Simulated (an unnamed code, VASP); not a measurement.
# How long does HSE06 take for ScAl3N4?

The system is a crystal of composition ScAl3N4. A run at the HSE06 level (16 atoms, 4×4×4 k mesh) needed 75 s in the unnamed code, on 4 threads of an Intel Xeon 6975P-C (Granite Rapids).

Cell: 16 atoms, space group Cmc2_1, edges of 4.997, 6.475 and 6.447 Å, angles of 120.1°, 90° and 90°, 11.27 Å³ per atom. Single points with bands on a path, computed with the unnamed code. Settings: no spin polarisation. Each run used 4 threads of an Intel Xeon 6975P-C (Granite Rapids).

| Method | Basis | k mesh | Gap (eV) | Pressure (GPa) | Largest force (eV/Å) | Wall time | Notes |
| --- | --- | --- | --- | --- | --- | --- | --- |
| PBEsol | PAW, 420 eV | 4×4×4 | 3.61 | 0.0 | 0.003 | 3.3 s | also forces and stress |
| r²SCAN | PAW, 500 eV | 6×4×4 | 4.17 | 0.1 | 0.223 | 7.7 s | also forces and stress |
| HSE06 | PAW, 420 eV | 4×4×4 | 5.06 | – | – | 75 s |  |

No ratio to PBEsol is drawn for r²SCAN or HSE06, since the runs differ in settings. From PBEsol to HSE06 the gap goes from 3.61 to 5.06 eV.

Another cell: 16 atoms, space group Cmc2_1, edges of 4.997, 6.478 and 6.448 Å, angles of 120.2°, 90° and 90°, 11.28 Å³ per atom. Single points with forces, stress and bands on a path, run with VASP 6.6.1. Settings: plane waves to 520 eV with PAW (Al, N, Sc_sv); no spin polarisation.

| Method | k mesh | Gap (eV) | Pressure (GPa) | Largest force (eV/Å) | Notes |
| --- | --- | --- | --- | --- | --- |
| r²SCAN | 6×6×6 | 4.13 | 0.2 | 0.283 |  |
| HSE06 | 4×2×2 | 5.08 | −0.4 | 0.152 | PRECFOCK = Fast |

The HSE06 (unnamed code) run was launched with `dft run input.yaml --threads 4 --pin off --max-ram 10240MiB --backend cpu --events-out ev --progress --plain --runs-dir out`.

Times are wall-clock times, each measured once on a host shared with other jobs, which makes it rough. The times of the unnamed code are those of a development build of December 2026. Gaps are read on the k mesh, which can miss the band edges. The results hold for the settings shown, and need not be converged.
